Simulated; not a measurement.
# Timings for C2H10OSi2: PBE, CCSD(T) and more

C2H10OSi2 (SMILES C[SiH](C)O[SiH3]) has 15 atoms, and is taken here as neutral and with spin multiplicity 1. A run at the CCSD(T)/def2-TZVPP level (317 basis functions) took 11 s, on one NVIDIA H100 GPU and 2 threads of an AMD EPYC 7R13 (Zen 3). Every run below took under a minute.

Neighbour distances: Si–O 1.63 to 1.65 Å, Si–C 1.86 Å, Si–H 1.48 to 1.49 Å, C–H 1.09 Å. Single points, computed with an electronic-structure code. Hardware for each run: one NVIDIA H100 GPU and 2 threads of an AMD EPYC 7R13 (Zen 3).

| Method | Basis | Energy (hartree) | Correlation energy (hartree) | HOMO–LUMO gap (eV) | Dipole (D) | Wall time | Notes |
| --- | --- | --- | --- | --- | --- | --- | --- |
| PBE-D4 | def2-TZVPP (317 functions) | −736.12875 | – | 6.33 | 0.97 | 6.5 s | also forces |
| r²SCAN-D4 | def2-TZVPP (317 functions) | −736.49367 | – | 7.09 | 0.98 | 6.5 s | also forces |
| B3LYP-D4 | def2-TZVPP (317 functions) | −736.70660 | – | 8.15 | 0.91 | 8.1 s | also forces |
| PBE0-D4 | def2-TZVPP (317 functions) | −736.21018 | – | 8.58 | – | 7.0 s |  |
| ωB97X-V | def2-TZVPP (317 functions) | −736.49591 | – | 12.96 | – | 7.5 s |  |
| B2PLYP | def2-TZVPP (317 functions) | −736.26314 | – | – | – | 9.0 s | 13 frozen orbitals |
| MP2 | def2-QZVPP (611 functions) | −735.42697 | −0.90258 | – | – | 9.5 s | 13 frozen orbitals |
| CCSD(T) | def2-TZVPP (317 functions) | −735.43404 | −0.93638 | – | – | 11 s | 13 frozen orbitals |

No ratio to PBE-D4/def2-TZVPP is drawn for the higher levels, because of different settings or a GPU on a shared host.

The CCSD(T)/def2-TZVPP run was launched with `dft run in.yaml --threads 2 --pin off --events-out ev --progress --plain --max-ram 32768MiB --backend cuda --devices 0, --max-vram 18GiB`.

Each time is the wall time of a single run on a shared host, where other jobs can slow it. Other jobs may have used the GPU too. The program was a development build of December 2026, and later builds may differ in speed. Unless noted, its times include a search for a lower state from other starts. The results hold for the settings shown, and need not be converged.
